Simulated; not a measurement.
# How long does HSE06 take for WSi7O16?

The system is a supercell of composition WSi7O16. A run at the HSE06 level (24 atoms, 1×1×1 shifted k mesh) needed 14 s, on 8 threads of an Arm Neoverse V1, building on an earlier run. Every run below took under a minute.

Cell: 24 atoms, edges of 8.726, 8.726 and 7.186 Å, angles of 65.7°, 65.7° and 48.6°, 15.27 Å³ per atom. Single points with forces, run with an electronic-structure code. Settings: a 1×1×1 shifted k mesh; no spin polarisation. Each one ran with 8 threads of an Arm Neoverse V1.
- PBE (plane waves to 550 eV with PAW (an earlier set)): 2.3 s; gap 1.22 eV, largest force 0.024 eV/Å
- r²SCAN (plane waves to 500 eV with PAW (an earlier set)): 3.3 s; gap 1.63 eV, largest force 0.423 eV/Å
- HSE06 (plane waves to 420 eV with PAW (an earlier set); started from an earlier run; also populations and analysis of states): 14 s; gap 2.70 eV, largest force 0.597 eV/Å

No ratio to PBE is drawn for r²SCAN or HSE06, since the runs differ in settings.

The HSE06 run was launched with `dft run input.yaml --threads 8 --pin off --max-ram 18841MiB --backend cpu --events-out ev --progress --plain --runs-dir out`.

Each time is the wall time of a single run on a host shared with other jobs, which makes it rough. The times of the program are those of a development build of December 2026. Gaps lie between the cell's highest filled and lowest empty level on the k mesh. The 1×1×1 mesh is coarse, and a denser one would cost more. Results belong to these settings; their convergence is not shown here.
